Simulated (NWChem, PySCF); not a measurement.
# The cost of calculations on C4H2N

C4H2N (SMILES C#C[c+]1cn1) has 7 atoms, and is taken here with a charge of +1 and with spin multiplicity 1.

Neighbour distances: C–N 1.30 to 1.37 Å, C–C 1.22 to 1.39 Å, C–H 1.06 to 1.07 Å. Single points, computed with NWChem 7.3.0.

| Method | Basis | Energy (hartree) | HOMO–LUMO gap (eV) | Wall time | Hardware | Notes |
| --- | --- | --- | --- | --- | --- | --- |
| PBE | pcseg-1 (80 functions) | −207.60771 | 2.94 | 45 s | 1 thread, Intel Xeon Platinum 8375C (Ice Lake) | also forces |
| r²SCAN | 6-31G (49 functions) | −207.69340 | 3.29 | 41 s | 1 thread, Intel Xeon Platinum 8375C (Ice Lake) | also forces |
| HF | def2-SVP (80 functions) | −206.48395 | 12.18 | 13 s | 1 thread, AMD EPYC 7R43 (Zen 3) | also forces |
| B3LYP | 6-31G* (79 functions) | −207.90416 | 4.77 | 55 s | 1 thread, Intel Xeon Platinum 8375C (Ice Lake) | Cartesian functions; also forces |
| PBE0 | def2-SVP (80 functions) | −207.49613 | 5.20 | 34 s | 1 thread, AMD EPYC 7R43 (Zen 3) | also forces |
| B2PLYP | 3-21G (49 functions) | −206.43895 | – | 14 s | 1 thread, Intel Xeon Platinum 8375C (Ice Lake) | 5 frozen orbitals |

No ratio to PBE/pcseg-1 is drawn for the higher levels, since the runs differ in hardware or settings.

The geometry is the same as above. Single point, run with PySCF 2.14.0. Settings: 6-31+G** (100 functions), CCSD(T) (5 frozen orbitals). Result: energy −207.34173 hartree, correlation energy −0.68496 hartree.

The CCSD(T)/6-31+G** run was launched with `OMP_NUM_THREADS=1 python calc.py`.

Each time is the wall time of a single run on a host shared with other jobs, which makes it rough. Results belong to these settings; their convergence is not shown here.
